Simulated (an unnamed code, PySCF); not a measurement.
# The cost of calculations on Si3NH6Cl

Si3NH6Cl (SMILES [SiH3]N([SiH3])[Si]Cl) has 11 atoms, and is taken here as neutral and with spin multiplicity 1. A run at the CCSD(T)/def2-TZVPP level (283 basis functions) finished in 2.7 min in the unnamed code, on 4 threads of an Arm Neoverse V2.

Neighbour distances: Si–Cl 2.11 Å, Si–N 1.72 to 1.76 Å, Si–H 1.48 to 1.49 Å. Single points, run with the unnamed code. Each run used 4 threads of an Arm Neoverse V2.

| Method | Basis | Energy (hartree) | Correlation energy (hartree) | HOMO–LUMO gap (eV) | Dipole (D) | Wall time | Notes |
| --- | --- | --- | --- | --- | --- | --- | --- |
| BLYP-D4 | def2-TZVPP (283 functions) | −1387.18561 | – | 3.37 | – | 2.7 s |  |
| revPBE-D4 | def2-TZVPP (283 functions) | −1386.93487 | – | 3.36 | – | 2.4 s |  |
| B97M-V | def2-TZVPP (283 functions) | −1386.84323 | – | 3.77 | – | 9.5 s |  |
| r²SCAN-D4 | def2-TZVPP (283 functions) | −1387.05145 | – | 3.63 | 1.54 | 6.5 s | also forces |
| HSE06-D4 | def2-TZVPP (283 functions) | −1386.58435 | – | 4.44 | – | 4.2 s |  |
| PBE0-D4 | def2-TZVPP (283 functions) | −1386.61548 | – | 5.22 | – | 3.8 s |  |
| ωB97X-V | def2-TZVPP (283 functions) | −1386.96960 | – | 9.51 | – | 10 s |  |
| B2PLYP | def2-TZVPP (283 functions) | −1386.65762 | – | – | – | 6.5 s | 21 frozen orbitals |
| MP2 | def2-QZVPP (517 functions) | −1385.26155 | −0.81217 | – | – | 26 s | 21 frozen orbitals |
| RPA@PBE | def2-TZVPP (283 functions) | −1385.65977 | −1.32926 | – | – | 5.5 s | 21 frozen orbitals |
| CCSD(T) | def2-TZVPP (283 functions) | −1385.25872 | −0.85215 | – | – | 2.7 min | 21 frozen orbitals |

On like hardware and at like settings, B2PLYP/def2-TZVPP took about 2.4 times as long as BLYP-D4/def2-TZVPP, RPA@PBE/def2-TZVPP about 2.0 times and CCSD(T)/def2-TZVPP about 60 times. No ratio to BLYP-D4/def2-TZVPP is drawn for r²SCAN-D4/def2-TZVPP or MP2/def2-QZVPP, since the runs differ in settings.

Neighbour distances: Si–Cl 2.11 Å, Si–N 1.72 to 1.76 Å, Si–H 1.48 to 1.49 Å. Single points with forces, computed with PySCF 2.14.0. Each run used 1 thread of an Intel Xeon at 2.5 GHz (Skylake/Cascade Lake).

| Method | Basis | Energy (hartree) | Correlation energy (hartree) | HOMO–LUMO gap (eV) | Dipole (D) | Notes |
| --- | --- | --- | --- | --- | --- | --- |
| BP86 | def2-SVP (116 functions) | −1386.77351 | – | 3.40 | 1.49 |  |
| HF | def2-SVP (116 functions) | −1383.86852 | – | 10.93 | 1.74 |  |
| PBE0 | def2-SVP (116 functions) | −1386.06798 | – | 5.25 | 1.61 |  |
| MP2 | cc-pVDZ (116 functions) | −1384.91216 | −0.58759 | – | – | 21 frozen orbitals |

The CCSD(T)/def2-TZVPP run was launched with `dft run in.yaml --threads 4 --pin off --events-out ev --progress --plain --max-ram 10444MiB`.

Times are wall-clock times, each measured once on a shared host, where other jobs can slow it. The unnamed code was a development build of December 2026, and later builds may differ in speed. Unless noted, its times include a search for a lower state from other starts. The results hold for the settings shown, and need not be converged.
